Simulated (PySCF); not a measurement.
What RPA@PBE and G₀W₀@PBE0 cost for SiH3SeBr

The system is SiH3SeBr in a periodic box. A run at the G₀W₀@PBE0 level (6 atoms, 1×1×1 k mesh) took 1.9 min in PySCF, on 2 threads of an Intel Xeon at 2.7 GHz, building on an earlier run. Every run below took under five minutes.

Cell: 6 atoms, edges of 12.000, 13.000 and 13.000 Å, angles of 90°. Single points, computed with PySCF 2.14.0. Settings: Gaussian basis pob-tzvp-rev2 (all-electron); a 1×1×1 k mesh; no spin polarisation; integrals read from an earlier run. Each one ran with 2 threads of an Intel Xeon at 2.7 GHz.

Method     Gap (eV)  Correlation energy (eV/atom)  Wall time  Notes
RPA@PBE    –         −4.275                        1.8 min    23 frozen bands; time includes a second solve with a finite-size correction
G₀W₀@PBE0  11.04     –                             1.9 min    23 frozen bands

No ratio is drawn from the two times, because of a start from an earlier run. The 11.04 eV of G₀W₀@PBE0 is a quasiparticle gap; its starting point has 6.98 eV.

The G₀W₀@PBE0 run was launched with:
    OMP_NUM_THREADS=2 python -u run.py > log

Times are wall-clock times, each measured once on a shared host, where other jobs can slow it. Gaps lie between the cell's highest filled and lowest empty level on the k mesh. The results hold for the settings shown, and need not be converged.
